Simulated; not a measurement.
# NbHO3: results and run times by method

The system is a periodic cell of composition NbHO3. A run at the r²SCAN level (20 atoms, 4×4×4 k mesh) finished in 3.4 min, on 1 thread of an Arm Neoverse V2. Every run below took under five minutes.

Cell: 20 atoms, space group P1, edges of 6.704, 6.725 and 6.742 Å, angles of 109.2°, 109.3° and 109.2°, 11.79 Å³ per atom. Single points with forces and stress, computed with an electronic-structure code. Settings: a 4×4×4 k mesh; no spin polarisation.

| Method | Basis | Gap (eV) | Pressure (GPa) | Largest force (eV/Å) | Wall time | Hardware | Notes |
| --- | --- | --- | --- | --- | --- | --- | --- |
| PBE-D3(BJ) | PAW, 420 eV | 2.69 | −6.4 | 0.647 | 19 s | 4 threads, Arm Neoverse V1 |  |
| r²SCAN | PAW, 500 eV | 3.06 | −8.4 | 0.893 | 3.4 min | 1 thread, Arm Neoverse V2 | also populations and field gradients |

No ratio is drawn from the two times, since the runs differ in hardware and settings. The forces show that the atoms are well away from equilibrium.

The r²SCAN run was launched with `dft run input.yaml --threads 1 --pin off --max-ram 2560MiB --backend cpu --events-out ev --progress --plain --runs-dir out`.

Times are wall-clock times, each measured once on a shared host, where other jobs can slow it. The times of the program are those of a development build of December 2026. Gaps are read on the k mesh, which can miss the band edges. Results belong to these settings; their convergence is not shown here.
